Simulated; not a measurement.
# C2H8LiNSi: results and run times by method

C2H8LiNSi has 13 atoms, and is taken here as neutral and with spin multiplicity 1. A run at the r²SCAN-D4/def2-SVP level (109 basis functions) took 2.6 s, on 2 threads of an Arm Neoverse V1. Every run below took under ten seconds.

Neighbour distances include: Si–N 1.70 Å, Si–C 1.90 Å, Li–Si 2.87 Å, C–N 1.45 Å. Single points, computed with an electronic-structure code. Each one ran with 2 threads of an Arm Neoverse V1.
- r²SCAN-D4 (def2-SVP, 109 functions; no search from other starts): 2.6 s; energy −432.50517 hartree
- HF (STO-3G, 37 functions): 0.18 s; energy −426.17271 hartree

No ratio is drawn from the two times, since the runs differ in settings.

The r²SCAN-D4/def2-SVP run was launched with `dft run input.yaml --threads 2 --pin off --max-ram 4350MiB --events-out events.jsonl --progress --plain --runs-dir runs`.

Times are wall-clock times, each measured once on a shared host, where other jobs can slow it. The program was a development build of December 2026, and later builds may differ in speed. Unless noted, its times include a search for a lower state from other starts. The results hold for the settings shown, and need not be converged.
